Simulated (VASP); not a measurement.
# How long does HSE06 take for Mg2Cd3O5?

The system is a crystal of composition Mg2Cd3O5. A run at the HSE06 level (20 atoms, 4×4×1 k mesh) took 44 min in VASP, with 8 MPI ranks on an Intel Xeon Platinum 8559C (Emerald Rapids).

Cell: 20 atoms, space group P4/nmm, edges of 3.222, 3.222 and 22.699 Å, angles of 90°, 11.78 Å³ per atom. Single points, computed with VASP 6.6.1. Settings: plane waves to 520 eV with PAW (Cd, Mg, O); no spin polarisation. Hardware for each run: 8 MPI ranks on an Intel Xeon Platinum 8559C (Emerald Rapids).
- TB-mBJ (8×8×1 mesh): 5.8 min; gap 1.32 eV
- HSE06 (4×4×1 mesh; PRECFOCK = Fast; also forces and stress): 44 min; gap 1.06 eV, pressure 0.7 GPa, largest force 0.161 eV/Å

No cost ratio is given, since the runs differ in settings. The times of TB-mBJ and HSE06 include a first step with PBE, which took 71 s and 26 s.

Each step of the HSE06 run was launched with `mpirun -np 8 vasp_std > vasp.out`.

Each time is the wall time of a single run on a shared host, where other jobs can slow it. Gaps are read on the k mesh, which can miss the band edges. The results hold for the settings shown, and need not be converged.
